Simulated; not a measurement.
# Li3Br at 11 levels of theory: results, times and hardware

Li3Br has 4 atoms, and is taken here as neutral and with spin multiplicity 1. A run at the CCSD(T)/def2-TZVP level (90 basis functions) needed 15 s, on 1 thread of an Intel Xeon at 2.5 GHz (Skylake/Cascade Lake). Every run below took under a minute.

Neighbour distances: Li–Br 2.27 to 2.50 Å, Li–Li 2.31 to 2.59 Å. Single points, computed with an electronic-structure code. Settings: def2-TZVP (90 functions). Each run used 1 thread of an Intel Xeon at 2.5 GHz (Skylake/Cascade Lake).

| Method | Energy (hartree) | Correlation energy (hartree) | Wall time | Notes |
| --- | --- | --- | --- | --- |
| PBE | −2596.31324 | – | 3.9 s |  |
| SVWN5 | −2592.81467 | – | 2.1 s |  |
| B97M-V | −2596.38120 | – | 14 s |  |
| HF | −2594.82821 | – | 2.9 s |  |
| B3LYP-D3(BJ) | −2596.83026 | – | 3.6 s |  |
| CAM-B3LYP | −2596.85809 | – | 4.5 s |  |
| ωB97M-V | −2596.59966 | – | 12 s |  |
| B2PLYP | −2596.36729 | – | 6.9 s | 9 frozen orbitals |
| MP2 | −2595.22556 | −0.39730 | 3.0 s | 9 frozen orbitals |
| RPA@PBE | −2595.48462 | −0.67913 | 8.1 s | 9 frozen orbitals |
| CCSD(T) | −2595.26556 | −0.43730 | 15 s | 9 frozen orbitals |

At the same numerical settings on the same kind of machine, B2PLYP took about 1.9 times as long as B3LYP-D3(BJ). No ratio to B3LYP-D3(BJ) is drawn for MP2, RPA@PBE or CCSD(T), because of different settings or searches for a lower state. MP2 gives 91 % of the correlation energy of CCSD(T).

The CCSD(T) run was launched with `dft run run.yaml --threads 1 --pin off --max-ram 2610MiB --events-out events.jsonl --progress --plain --runs-dir runs`.

Each time is the wall time of a single run on a host shared with other jobs, which makes it rough. The program was a development build of December 2026, and later builds may differ in speed. Unless noted, its times include a search for a lower state from other starts. The results hold for the settings shown, and need not be converged.
